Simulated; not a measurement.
# The cost of calculations on C2H3BClF

C2H3BClF (SMILES FB1CC1Cl) has 8 atoms, and is taken here as neutral and with spin multiplicity 1. A run at the CCSD(T)/def2-TZVPP level (208 basis functions) took 2.1 min, on 2 threads of an Arm Neoverse V1.

Neighbour distances include: C–Cl 1.76 Å, B–F 1.30 Å, C–C 1.57 Å, B–C 1.51 to 1.52 Å. Single points, computed with an electronic-structure code. Each run used 2 threads of an Arm Neoverse V1.

| Method | Basis | Energy (hartree) | Correlation energy (hartree) | HOMO–LUMO gap (eV) | Dipole (D) | Wall time | Notes |
| --- | --- | --- | --- | --- | --- | --- | --- |
| LDA | def2-TZVPP (208 functions) | −659.88393 | – | 3.60 | – | 1.6 s |  |
| BLYP-D4 | def2-TZVPP (208 functions) | −662.95850 | – | 3.79 | – | 2.7 s |  |
| B97M-V | def2-TZVPP (208 functions) | −662.86732 | – | 4.44 | – | 12 s |  |
| r²SCAN-D4 | def2-TZVPP (208 functions) | −662.87153 | – | 4.32 | 1.94 | 6.5 s | also forces |
| HSE06-D4 | def2-TZVPP (208 functions) | −662.61703 | – | 5.32 | – | 4.0 s |  |
| LC-ωPBE | def2-TZVPP (208 functions) | −662.75211 | – | 11.29 | – | 3.3 s |  |
| PBE0-D4 | def2-TZVPP (208 functions) | −662.63540 | – | 6.11 | – | 3.7 s |  |
| PBE-QIDH | def2-TZVPP (208 functions) | −662.51665 | – | – | – | 7.0 s | 9 frozen orbitals |
| MP2 | def2-QZVPP (388 functions) | −662.14537 | −0.92688 | – | – | 23 s | 9 frozen orbitals |
| RPA@PBE | def2-TZVPP (208 functions) | −662.51141 | −1.36712 | – | – | 6.0 s | 9 frozen orbitals |
| CCSD(T) | def2-TZVPP (208 functions) | −662.12327 | −0.92653 | – | – | 2.1 min | 9 frozen orbitals |

On like hardware and at like settings, PBE-QIDH/def2-TZVPP took about 4.5 times as long as LDA/def2-TZVPP, RPA@PBE/def2-TZVPP about 3.9 times and CCSD(T)/def2-TZVPP about 81 times. No ratio to LDA/def2-TZVPP is drawn for r²SCAN-D4/def2-TZVPP or MP2/def2-QZVPP, since the runs differ in settings.

The CCSD(T)/def2-TZVPP run was launched with `dft run in.yaml --threads 2 --pin off --events-out ev --progress --plain --max-ram 4352MiB`.

Each time is the wall time of a single run on a shared host, where other jobs can slow it. The times of the program are those of a development build of December 2026. Unless noted, its times include a search for a lower state from other starts. The results hold for the settings shown, and need not be converged.
